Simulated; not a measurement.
# Timings for HfNH3BrF3: HF and B3LYP

HfNH3BrF3 has 9 atoms, and is taken here as neutral and with spin multiplicity 1. A geometry optimisation at the B3LYP-D4/def2-SVP level (135 basis functions) finished in 37 s, on 4 threads of an Arm Neoverse V1. Every run below took under a minute.

Neighbour distances at the start: Hf–Br 2.66 Å, Hf–F 1.90 to 1.91 Å, N–H 1.02 to 1.04 Å. No bond of normal length joins HfBrF3 and NH3, which come within 2.76 Å. Geometry optimisation, run with an electronic-structure code. Settings: def2-SVP (135 functions); core potential. B3LYP-D4 took 37 s on 4 threads of an Arm Neoverse V1. Result: energy −2978.10440 hartree, dipole 5.80 D.

Neighbour distances at the start: Hf–Br 2.66 Å, Hf–F 1.90 Å, N–H 1.00 to 1.03 Å. No bond of normal length joins HfBrF3 and NH3, which come within 2.76 Å. Geometry optimisation, run with an electronic-structure code. Settings: def2-SVP (135 functions); core potential. HF took 20 s on 2 threads of an Intel Xeon 6975P-C (Granite Rapids). Result: energy −2974.18653 hartree, dipole 6.23 D.

The B3LYP-D4 run was launched with `dft run input.yaml --threads 4 --pin off --max-ram 5120MiB --backend cpu --events-out ev --progress --plain --runs-dir out`.

Each time is the wall time of a single run on a host shared with other jobs, which makes it rough. The program was a development build of December 2026, and later builds may differ in speed. Unless noted, its times include a search for a lower state from other starts. Results belong to these settings; their convergence is not shown here.
